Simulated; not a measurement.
# TiSiO4 at 4 levels of theory: results, times and hardware

The system is a crystal of composition TiSiO4. A run at the HSE06 level (12 atoms, 4×4×4 k mesh) took 94 s, on one NVIDIA H100 GPU and 2 threads of an AMD EPYC 7R13 (Zen 3).

Cell: 12 atoms, space group Pnc2, edges of 4.716, 4.366 and 5.169 Å, angles of 90°, 8.87 Å³ per atom. Single points with forces, stress and bands on a path, computed with an electronic-structure code. Settings: no spin polarisation. Each run used one NVIDIA H100 GPU and 2 threads of an AMD EPYC 7R13 (Zen 3).

| Method | Basis | k mesh | Gap (eV) | Pressure (GPa) | Largest force (eV/Å) | Wall time | Notes |
| --- | --- | --- | --- | --- | --- | --- | --- |
| PBE | PAW, 420 eV | 6×6×6 | 2.30 | 7.3 | 0.124 | 13 s |  |
| r²SCAN | PAW, 500 eV | 6×6×6 | 2.69 | 0.0 | 0.001 | 13 s |  |
| HSE06 | PAW, 420 eV | 4×4×4 | 3.95 | −2.6 | 0.174 | 94 s | also fields on a grid |
| PBE0 | PAW, 420 eV | 4×4×4 | 4.71 | −2.7 | 0.179 | 2.4 min |  |

No ratio to PBE is drawn for r²SCAN, HSE06 or PBE0, since the runs differ in settings.

Starting cell: 12 atoms, space group Pnc2, edges of 4.755, 4.403 and 5.223 Å, angles of 90°, 9.11 Å³ per atom. Relaxation of cell and atoms, computed with an electronic-structure code. Settings: plane waves to 500 eV with PAW; a 6×6×4 k mesh; no spin polarisation. r²SCAN took 24 s on one NVIDIA H100 GPU and 2 threads of an AMD EPYC 7R13 (Zen 3). Result: relaxed volume 8.87 Å³/atom, gap 2.69 eV.

Each time is the wall time of a single run on a shared host, where other jobs can slow it. Other jobs may have used the GPU too. The times of the program are those of a development build of December 2026. Gaps are read on the k mesh, which can miss the band edges. Results belong to these settings; their convergence is not shown here.
